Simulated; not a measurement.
# What PBE and PBE0 cost for Ge3F4

Ge3F4 has 7 atoms, and is taken here as neutral and with spin multiplicity 3, which need not be its ground state. A run at the PBE0-D4/def2-TZVPD level (322 basis functions) took 23 s, on 4 threads of an Arm Neoverse V2. Every run below took under a minute.

Neighbour distances: Ge–Ge 2.52 to 2.73 Å, Ge–F 1.85 to 1.86 Å. Single points, run with an electronic-structure code. Settings: def2-TZVPD (322 functions); unrestricted; no search from other starts. Each one ran with 4 threads of an Arm Neoverse V2.

| Method | Energy (hartree) | Wall time | Notes |
| --- | --- | --- | --- |
| BLYP-D4 | −6630.90058 | 12 s | started from an earlier run |
| PBE-D4 | −6629.40821 | 11 s | started from an earlier run |
| PBE0-D4 | −6629.52481 | 23 s |  |

No ratio to PBE-D4 is drawn for PBE0-D4, since the runs differ in settings.

The PBE0-D4 run was launched with `dft run in.yaml --threads 4 --pin off --events-out ev --progress --plain --max-ram 4787MiB`.

Times are wall-clock times, each measured once on a host shared with other jobs, which makes it rough. The program was a development build of December 2026, and later builds may differ in speed. The results hold for the settings shown, and need not be converged.
